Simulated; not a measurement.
# How long does r²SCAN take for CHBMgS?

CHBMgS (SMILES S=[C]1[BH][Mg]1) has 5 atoms, and is taken here as neutral and with spin multiplicity 1. A run at the r²SCAN-D4/def2-SVP level (69 basis functions) needed 2.2 s, on 1 thread of an Arm Neoverse V1.

Neighbour distances include: C–S 1.61 Å, Mg–C 2.44 Å, Mg–B 2.08 Å, B–C 1.39 Å. Single points, run with an electronic-structure code. Hardware for each run: 1 thread of an Arm Neoverse V1.
- r²SCAN-D4 (def2-SVP, 69 functions; no search from other starts): 2.2 s; energy −661.39856 hartree
- HF (STO-3G, 29 functions): 0.16 s; energy −652.47458 hartree

No cost ratio is given, since the runs differ in settings.

The r²SCAN-D4/def2-SVP run was launched with `dft run input.yaml --threads 1 --pin off --max-ram 2610MiB --events-out events.jsonl --progress --plain --runs-dir runs`.

Times are wall-clock times, each measured once on a host shared with other jobs, which makes it rough. The program was a development build of December 2026, and later builds may differ in speed. Unless noted, its times include a search for a lower state from other starts. Results belong to these settings; their convergence is not shown here.
